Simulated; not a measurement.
Timings for C7H4BN: HF and r²SCAN

C7H4BN (SMILES C#CC1=CC(C#N)=CB1) has 13 atoms, and is taken here as neutral and with spin multiplicity 1. A run at the r²SCAN-D4/def2-SVP level (146 basis functions) needed 6.0 s, on 2 threads of an Intel Xeon at 2.5 GHz (Skylake/Cascade Lake). Every run below took under ten seconds.

Neighbour distances include: C–N 1.15 Å, C–C 1.20 to 1.48 Å, B–C 1.56 to 1.59 Å, C–H 1.05 to 1.08 Å. Single points, computed with an electronic-structure code. Each one ran with 2 threads of an Intel Xeon at 2.5 GHz (Skylake/Cascade Lake).

Method     Basis                     Energy (hartree)  HOMO–LUMO gap (eV)  Wall time  Notes
r²SCAN-D4  def2-SVP (146 functions)  −348.13554        1.36                6.0 s      no search from other starts
HF         STO-3G (49 functions)     −342.09845        –                   0.90 s

No ratio is drawn from the two times, since the runs differ in settings.

The r²SCAN-D4/def2-SVP run was launched with:
    dft run input.yaml --threads 2 --pin off --max-ram 5220MiB --events-out events.jsonl --progress --plain --runs-dir runs

Times are wall-clock times, each measured once on a shared host, where other jobs can slow it. The program was a development build of December 2026, and later builds may differ in speed. Unless noted, its times include a search for a lower state from other starts. The results hold for the settings shown, and need not be converged.
